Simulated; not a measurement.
# What HF and r²SCAN cost for C2H8BeGe

C2H8BeGe has 12 atoms, and is taken here as neutral and with spin multiplicity 1. A run at the r²SCAN-D4/def2-SVP level (109 basis functions) took 2.2 s, on 2 threads of an Arm Neoverse V1.

Neighbour distances include: Ge–C 1.97 to 1.98 Å, Be–Ge 2.59 Å, Be–C 1.69 Å, Ge–H 1.51 Å. Single points, run with an electronic-structure code. Hardware for each run: 2 threads of an Arm Neoverse V1.

| Method | Basis | Energy (hartree) | Wall time | Notes |
| --- | --- | --- | --- | --- |
| r²SCAN-D4 | def2-SVP (109 functions) | −2172.34665 | 2.2 s | no search from other starts |
| HF | STO-3G (41 functions) | −2145.67761 | 0.20 s |  |

No cost ratio is given, since the runs differ in settings.

The r²SCAN-D4/def2-SVP run was launched with `dft run input.yaml --threads 2 --pin off --max-ram 4350MiB --events-out events.jsonl --progress --plain --runs-dir runs`.

Each time is the wall time of a single run on a host shared with other jobs, which makes it rough. The times of the program are those of a development build of December 2026. Unless noted, its times include a search for a lower state from other starts. The results hold for the settings shown, and need not be converged.
